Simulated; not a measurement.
# What PBE0 and CCSD(T) cost for CH4CuOSi

CH4CuOSi has 8 atoms, and is taken here as neutral and with spin multiplicity 2. A run at the CCSD(T)/def2-SVP level (97 basis functions) needed 67 s, on 2 threads of an Arm Neoverse V1. Every run below took under five minutes.

Neighbour distances include: Cu–Si 2.48 Å, Cu–O 2.09 Å, Cu–C 2.12 Å, Si–O 1.58 Å. Single points, run with an electronic-structure code. Settings: unrestricted. Hardware for each run: 2 threads of an Arm Neoverse V1.

| Method | Basis | Energy (hartree) | Correlation energy (hartree) | Dipole (D) | Wall time | Notes |
| --- | --- | --- | --- | --- | --- | --- |
| PBE0 | def2-TZVPD (204 functions) | −2045.27107 | – | 3.72 | 20 s | also forces |
| MP2 | def2-TZVPP (224 functions) | −2044.26431 | −1.29646 | – | 55 s | 12 frozen orbitals |
| CCSD(T) | def2-SVP (97 functions) | −2043.28529 | −0.80862 | – | 67 s | 12 frozen orbitals |

No ratio to PBE0/def2-TZVPD is drawn for MP2/def2-TZVPP or CCSD(T)/def2-SVP, since the runs differ in settings.

The CCSD(T)/def2-SVP run was launched with `dft run input.yaml --threads 2 --pin off --max-ram 4350MiB --events-out events.jsonl --progress --plain --runs-dir runs`.

Each time is the wall time of a single run on a shared host, where other jobs can slow it. The times of the program are those of a development build of December 2026. Unless noted, its times include a search for a lower state from other starts. The results hold for the settings shown, and need not be converged.
